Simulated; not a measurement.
# W17Se37: results and run times by method

The system is a supercell of composition W17Se37 with a charge of +1 per cell. A run at the HSE06 level (54 atoms, 1×1×1 shifted k mesh) finished in 2.8 min, on one NVIDIA H100 GPU and 2 threads of an AMD EPYC 7R13 (Zen 3), building on an earlier run.

Cell: 54 atoms, edges of 9.750, 9.750 and 12.826 Å, angles of 90°, 90° and 120°, 19.55 Å³ per atom. Single points with forces, run with an electronic-structure code. Settings: a 1×1×1 shifted k mesh; spin-polarised; total moment held. Hardware for each run: one NVIDIA H100 GPU and 2 threads of an AMD EPYC 7R13 (Zen 3).

| Method | Basis | Gap (eV) | Largest force (eV/Å) | Net moment (μB) | Wall time | Notes |
| --- | --- | --- | --- | --- | --- | --- |
| PBE | PAW (an earlier set), 550 eV | 0.10 | 0.035 | 1.00 | 9.1 s |  |
| r²SCAN | PAW (an earlier set), 500 eV | 0.16 | 0.436 | 1.00 | 33 s |  |
| HSE06 | PAW (an earlier set), 420 eV | – | 0.628 | – | 2.8 min | started from an earlier run; also populations, field gradients and analysis of states |

No ratio to PBE is drawn for r²SCAN or HSE06, since the runs differ in settings. At one k point in this cell, the results of HSE06 may be off.

Times are wall-clock times, each measured once on a shared host, where other jobs can slow it. Other jobs may have used the GPU too. The program was a development build of December 2026, and later builds may differ in speed. With spin, its times can include a search for a lower state. Gaps lie between the cell's highest filled and lowest empty level on the k mesh. The 1×1×1 mesh is coarse, and a denser one would cost more. The results hold for the settings shown, and need not be converged.
